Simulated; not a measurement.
# The cost of calculations on Si2Cl2

Si2Cl2 (SMILES Cl[Si]#[Si]Cl) has 4 atoms, and is taken here as neutral and with spin multiplicity 3, which need not be its ground state. A run at the CCSD(T)/def2-TZVP level (148 basis functions) finished in 31 s, on 1 thread of an AMD EPYC 9R45 (Zen 5). Every run below took under a minute.

Neighbour distances: Si–Cl 2.10 Å, Si–Si 2.37 Å. Single points, run with an electronic-structure code. Settings: unrestricted. Hardware for each run: 1 thread of an AMD EPYC 9R45 (Zen 5).

| Method | Basis | Energy (hartree) | Correlation energy (hartree) | Wall time | Notes |
| --- | --- | --- | --- | --- | --- |
| PBE0 | def2-TZVPD (178 functions) | −1498.89662 | – | 6.0 s | also forces |
| CCSD(T) | def2-TZVP (148 functions) | −1497.55010 | −0.63085 | 31 s | 20 frozen orbitals |

No ratio is drawn from the two times, since the runs differ in settings.

The CCSD(T)/def2-TZVP run was launched with `dft run input.yaml --threads 1 --pin off --max-ram 2610MiB --events-out events.jsonl --progress --plain --runs-dir runs`.

Times are wall-clock times, each measured once on a host shared with other jobs, which makes it rough. The times of the program are those of a development build of December 2026. Unless noted, its times include a search for a lower state from other starts. Results belong to these settings; their convergence is not shown here.
